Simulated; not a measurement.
# In20C5P20NH5: results and run times by method

The system is a slab of composition In20C5P20NH5. A run at the HSE06-D3(BJ) level (51 atoms, 2×2×1 k mesh) finished in 51 s, on one NVIDIA H100 GPU and 4 threads of an AMD EPYC 7R13 (Zen 3).

Cell: 51 atoms, edges of 8.300, 11.738 and 23.800 Å, angles of 90°. Single points, computed with an electronic-structure code. Settings: a 2×2×1 k mesh; no spin polarisation.

| Method | Basis | Gap (eV) | Largest force (eV/Å) | Wall time | Hardware | Notes |
| --- | --- | --- | --- | --- | --- | --- |
| PBE | PAW, 420 eV | 0.66 | 1.357 | 16 s | 8 threads, Intel Xeon Platinum 8488C (Sapphire Rapids) | also forces |
| revPBE-D3(BJ) | PAW, 420 eV | 0.72 | 1.264 | 17 s | 8 threads, Intel Xeon Platinum 8488C (Sapphire Rapids) | also forces |
| r²SCAN | PAW, 500 eV | 0.89 | 1.431 | 44 s | 8 threads, Intel Xeon Platinum 8488C (Sapphire Rapids) | also forces |
| HSE06-D3(BJ) | PAW, 420 eV | 1.29 | – | 51 s | 1 × NVIDIA H100 + 4 threads, AMD EPYC 7R13 (Zen 3) |  |

No ratio to PBE is drawn for r²SCAN or HSE06-D3(BJ), since the runs differ in hardware or settings. The gap is 0.63 eV wider with HSE06-D3(BJ) than with PBE. The forces show that the atoms are well away from equilibrium.

The r²SCAN run was launched with `dft run input.yaml --threads 8 --pin off --max-ram 20480MiB --backend cpu --events-out ev --progress --plain --runs-dir out`.

Each time is the wall time of a single run on a host shared with other jobs, which makes it rough. Other jobs may have used the GPU too. The program was a development build of December 2026, and later builds may differ in speed. Gaps lie between the cell's highest filled and lowest empty level on the k mesh. The results hold for the settings shown, and need not be converged.
